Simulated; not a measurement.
# How long does r²SCAN take for CAlPS?

CAlPS (SMILES S=[c]1[Al+][p-]1) has 4 atoms, and is taken here as neutral and with spin multiplicity 3, which need not be its ground state. A run at the r²SCAN-D4/def2-SVP level (68 basis functions) took 8.4 s, on 1 thread of an Intel Xeon at 2.5 GHz (Skylake/Cascade Lake). Every run below took under ten seconds.

Neighbour distances: Al–P 2.32 Å, C–S 1.63 Å, C–P 1.74 Å, Al–C 2.05 Å. Single points, run with an electronic-structure code. Settings: unrestricted. Each one ran with 1 thread of an Intel Xeon at 2.5 GHz (Skylake/Cascade Lake).
- r²SCAN-D4 (def2-SVP, 68 functions; no search from other starts): 8.4 s; energy −1019.57859 hartree
- HF (STO-3G, 32 functions): 8.7 s; energy −1006.38357 hartree

No cost ratio is given, since the runs differ in settings. ⟨S²⟩ of the unrestricted determinant reaches 2.42, against 2.00 for a pure spin state. A busy host probably lengthened the run of HF/STO-3G.

The r²SCAN-D4/def2-SVP run was launched with `dft run input.yaml --threads 1 --pin off --max-ram 2610MiB --events-out events.jsonl --progress --plain --runs-dir runs`.

Times are wall-clock times, each measured once on a host shared with other jobs, which makes it rough. The times of the program are those of a development build of December 2026. Unless noted, its times include a search for a lower state from other starts. Results belong to these settings; their convergence is not shown here.
